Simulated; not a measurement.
# Timings for Li4N4H8: PBE, CCSD(T) and more

Li4N4H8 has 16 atoms, and is taken here as neutral and with spin multiplicity 1. A run at the CCSD(T)/def2-SVP level (132 basis functions) finished in 26 s, on 4 threads of an Arm Neoverse V1, building on an earlier run. Every run below took under a minute.

Neighbour distances: Li–N 1.93 Å, Li–Li 3.14 Å, N–H 1.03 Å. Single points, run with an electronic-structure code. Settings: no search from other starts. Each one ran with 4 threads of an Arm Neoverse V1.

| Method | Basis | Energy (hartree) | Correlation energy (hartree) | HOMO–LUMO gap (eV) | Wall time | Notes |
| --- | --- | --- | --- | --- | --- | --- |
| LDA | def2-TZVP (228 functions) | −251.84139 | – | 3.90 | 1.4 s | started from an earlier run |
| PBE-D4 | def2-TZVP (228 functions) | −253.87940 | – | 3.80 | 2.6 s | started from an earlier run; also forces |
| r²SCAN-D4 | def2-TZVP (228 functions) | −254.08696 | – | 4.49 | 4.2 s | started from an earlier run |
| HF | STO-3G (48 functions) | −249.26708 | – | 13.02 | 0.20 s |  |
| HSE06-D4 | def2-TZVP (228 functions) | −253.88680 | – | 5.03 | 3.1 s | started from an earlier run |
| PBE0-D4 | def2-TZVP (228 functions) | −253.90293 | – | 5.76 | 3.5 s | started from an earlier run |
| r²SCANh-D4 | def2-TZVP (228 functions) | −254.07290 | – | 5.18 | 5.0 s | started from an earlier run |
| MP2 | def2-TZVP (228 functions) | −253.63314 | −1.06991 | – | 2.4 s | 4 frozen orbitals; started from an earlier run |
| CCSD(T) | def2-SVP (132 functions) | −253.14028 | −0.85096 | – | 26 s | 4 frozen orbitals; started from an earlier run |

No ratio to PBE-D4/def2-TZVP is drawn for the higher levels, since the runs differ in settings.

The CCSD(T)/def2-SVP run was launched with `dft run in.yaml --threads 4 --pin off --events-out ev --progress --plain --max-ram 4787MiB`.

Times are wall-clock times, each measured once on a host shared with other jobs, which makes it rough. The times of the program are those of a development build of December 2026. Results belong to these settings; their convergence is not shown here.
